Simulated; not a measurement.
# Timings for Li10: PBE, PBE0 and more

Li10 has 10 atoms, and is taken here as neutral and with spin multiplicity 1. A run at the PBE0/def2-TZVP level (140 basis functions) finished in 1.4 s, on 4 threads of an Intel Xeon Platinum 8488C (Sapphire Rapids), building on an earlier run. Every run below took under ten seconds.

Neighbour distances: Li–Li 2.72 to 3.16 Å. Single points, run with an electronic-structure code. Settings: def2-TZVP (140 functions); no search from other starts; started from an earlier run. Each one ran with 4 threads of an Intel Xeon Platinum 8488C (Sapphire Rapids).

| Method | Energy (hartree) | HOMO–LUMO gap (eV) | Wall time |
| --- | --- | --- | --- |
| PBE | −74.96015 | – | 1.5 s |
| r²SCAN | −75.12106 | 0.06 | 2.2 s |
| PBE0 | −74.99661 | 0.77 | 1.4 s |

No ratio to PBE is drawn for r²SCAN or PBE0, because of a start from an earlier run.

The PBE0 run was launched with `dft run in.yaml --threads 4 --pin off --events-out ev --progress --plain --max-ram 3916MiB`.

Times are wall-clock times, each measured once on a shared host, where other jobs can slow it. The program was a development build of December 2026, and later builds may differ in speed. Results belong to these settings; their convergence is not shown here.
